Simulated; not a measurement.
# The cost of calculations on YGa14As16

The system is a supercell of composition YGa14As16 with a charge of −3 per cell. A run at the HSE06 level (31 atoms, 1×1×1 shifted k mesh) took 49 s, on 8 threads of an AMD EPYC 9R45 (Zen 5). Every run below took under a minute.

Cell: 31 atoms, edges of 9.812 Å, angles of 109.5°, 23.46 Å³ per atom. Single points with forces, computed with an electronic-structure code. Settings: no spin polarisation. Hardware for each run: 8 threads of an AMD EPYC 9R45 (Zen 5).
- LDA (plane waves to 420 eV with PAW (an earlier set); 1×1×1 shifted mesh): 2.9 s; gap 1.27 eV, largest force 0.258 eV/Å
- PBE (plane waves to 420 eV with PAW (an earlier set); 2×2×2 shifted mesh): 7.8 s; gap 1.27 eV, largest force 0.210 eV/Å
- r²SCAN (plane waves to 500 eV with PAW (an earlier set); 1×1×1 shifted mesh): 4.6 s; gap 1.62 eV, largest force 0.437 eV/Å
- HSE06 (plane waves to 420 eV with PAW (an earlier set); 1×1×1 shifted mesh): 49 s; largest force 0.330 eV/Å

With matching settings and hardware, HSE06 took about 17 times as long as LDA. No ratio to LDA is drawn for r²SCAN, since the runs differ in settings. At one k point in this cell, the results of HSE06 may be off.

The HSE06 run was launched with `dft run input.yaml --threads 8 --pin off --max-ram 18841MiB --backend cpu --events-out ev --progress --plain --runs-dir out`.

Each time is the wall time of a single run on a host shared with other jobs, which makes it rough. The times of the program are those of a development build of December 2026. Gaps lie between the cell's highest filled and lowest empty level on the k mesh. The 1×1×1 mesh is coarse, and a denser one would cost more. The results hold for the settings shown, and need not be converged.
